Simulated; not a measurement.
How long does r²SCAN take for ZnB2NH3?

ZnB2NH3 has 7 atoms, and is taken here as neutral and with spin multiplicity 1. A run at the r²SCAN-D4/def2-SVP level (88 basis functions) took 2.3 s, on 2 threads of an Intel Xeon at 2.5 GHz (Skylake/Cascade Lake). Every run below took under ten seconds.

Neighbour distances: Zn–B 2.18 Å, B–N 1.28 to 1.37 Å, B–H 1.16 to 1.18 Å. Single points, computed with an electronic-structure code. Each run used 2 threads of an Intel Xeon at 2.5 GHz (Skylake/Cascade Lake).

Method     Basis                    Energy (hartree)  HOMO–LUMO gap (eV)  Wall time  Notes
r²SCAN-D4  def2-SVP (88 functions)  −1885.22835       3.05                2.3 s      no search from other starts
HF         STO-3G (36 functions)    −1861.47255       –                   1.3 s

No ratio is drawn from the two times, since the runs differ in settings.

The r²SCAN-D4/def2-SVP run was launched with:
    dft run input.yaml --threads 2 --pin off --max-ram 4350MiB --events-out events.jsonl --progress --plain --runs-dir runs

Times are wall-clock times, each measured once on a shared host, where other jobs can slow it. The program was a development build of December 2026, and later builds may differ in speed. Unless noted, its times include a search for a lower state from other starts. The results hold for the settings shown, and need not be converged.
